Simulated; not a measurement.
How long does CCSD(T) take for C4H5NO2Si?

C4H5NO2Si (SMILES O=Cc1nc([SiH3])co1) has 13 atoms, and is taken here as neutral and with spin multiplicity 1. A run at the CCSD(T)/def2-SVP level (141 basis functions) finished in 18 s, on 2 threads of an Intel Xeon 6975P-C (Granite Rapids). Every run below took under a minute.

Neighbour distances include: Si–C 1.88 Å, C–O 1.21 to 1.36 Å, C–N 1.30 to 1.39 Å, C–C 1.38 to 1.47 Å. Single points, run with an electronic-structure code. Each one ran with 2 threads of an Intel Xeon 6975P-C (Granite Rapids).

Method   Basis                       Energy (hartree)  Correlation energy (hartree)  Wall time  Notes
MP2      def2-TZVPP (329 functions)  −649.00250        −1.39870                      13 s       12 frozen orbitals
CCSD(T)  def2-SVP (141 functions)    −648.30335        −1.21958                      18 s       12 frozen orbitals

No ratio is drawn from the two times, since the runs differ in settings.

Another geometry was used too. Neighbour distances include: Si–C 1.88 Å, C–O 1.20 to 1.36 Å, C–N 1.30 to 1.36 Å, C–C 1.37 to 1.46 Å. Single point, run with an electronic-structure code. Settings: def2-SVP (141 functions); no search from other starts. r²SCAN-D4 took 1.5 s on 2 threads of an Intel Xeon 6975P-C (Granite Rapids). Result: energy −649.50904 hartree, HOMO–LUMO gap 3.40 eV.

The CCSD(T)/def2-SVP run was launched with:
    dft run input.yaml --threads 2 --pin off --max-ram 5220MiB --events-out events.jsonl --progress --plain --runs-dir runs

Each time is the wall time of a single run on a host shared with other jobs, which makes it rough. The program was a development build of December 2026, and later builds may differ in speed. Unless noted, its times include a search for a lower state from other starts. Results belong to these settings; their convergence is not shown here.
